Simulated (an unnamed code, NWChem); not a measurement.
The cost of calculations on MnN2H4

MnN2H4 has 7 atoms, and is taken here as neutral and with spin multiplicity 6, which need not be its ground state. A run at the CCSD(T)/def2-TZVP level (131 basis functions) finished in 94 s in the unnamed code, on 4 threads of an AMD EPYC 7571, building on an earlier run.

Neighbour distances: Mn–N 1.88 Å, N–H 1.01 Å. Single points, computed with the unnamed code. Settings: def2-TZVP (131 functions); unrestricted; no search from other starts; started from an earlier run. Each run used 4 threads of an AMD EPYC 7571.

Method     Energy (hartree)  Correlation energy (hartree)  Wall time  Notes
PBE-D4     −1262.63175       –                             3.4 s      also forces
revPBE-D4  −1262.87539       –                             3.1 s
r²SCAN-D4  −1262.92291       –                             6.0 s
HF         −1261.14157       –                             1.8 s
HSE06-D4   −1262.64550       –                             4.3 s
PBE0-D4    −1262.65828       –                             4.2 s
ωB97M-V    −1262.87455       –                             11 s
RPA@PBE    −1262.32536       −1.28626                      4.8 s      7 frozen orbitals
CCSD(T)    −1261.99416       −0.85258                      94 s       7 frozen orbitals

No ratio to PBE-D4 is drawn for the higher levels, since the runs differ in settings.

Another geometry was used too. Neighbour distances: Mn–N 1.92 Å, N–H 1.02 Å. Single points with forces, computed with NWChem 7.3.0. Settings: unrestricted. Hardware for each run: 1 thread of an AMD EPYC 9R45 (Zen 5).

Method  Basis                    Energy (hartree)  Correlation energy (hartree)  Dipole (D)  Notes
HF      def2-SVP (79 functions)  −1260.81849       –                             4.29
PBE0    def2-SVP (79 functions)  −1262.32507       –                             2.95
MP2     6-31G* (70 functions)    −1261.47104       −0.54758                      –           7 frozen orbitals

No ratio to HF/def2-SVP is drawn for PBE0/def2-SVP or MP2/6-31G*, since the runs differ in settings.

The CCSD(T)/def2-TZVP run was launched with:
    dft run in.yaml --threads 4 --pin off --events-out ev --progress --plain --max-ram 3916MiB

Times are wall-clock times, each measured once on a host shared with other jobs, which makes it rough. The times of the unnamed code are those of a development build of December 2026. Results belong to these settings; their convergence is not shown here.
